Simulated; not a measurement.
GaNH2OF2: results and run times by method

GaNH2OF2 has 7 atoms, and is taken here as neutral and with spin multiplicity 1. A run at the r²SCAN-D4/def2-SVP level (98 basis functions) finished in 7.2 s, on 1 thread of an AMD EPYC (Zen 3).

Neighbour distances include: Ga–F 1.81 Å, Ga–O 2.26 Å, N–O 1.26 Å, F–H 0.97 Å. No bond of normal length joins GaNHOF and HF, which come within 1.65 Å. Single points, computed with an electronic-structure code. Hardware for each run: 1 thread of an AMD EPYC (Zen 3).

Method     Basis                    Energy (hartree)  Wall time  Notes
r²SCAN-D4  def2-SVP (98 functions)  −2254.98114       7.2 s      no search from other starts
HF         STO-3G (40 functions)    −2225.45227       4.5 s

No cost ratio is given, since the runs differ in settings. A busy host probably lengthened the run of HF/STO-3G.

The r²SCAN-D4/def2-SVP run was launched with:
    dft run input.yaml --threads 1 --pin off --max-ram 2610MiB --events-out events.jsonl --progress --plain --runs-dir runs

Each time is the wall time of a single run on a host shared with other jobs, which makes it rough. The program was a development build of December 2026, and later builds may differ in speed. Unless noted, its times include a search for a lower state from other starts. The results hold for the settings shown, and need not be converged.
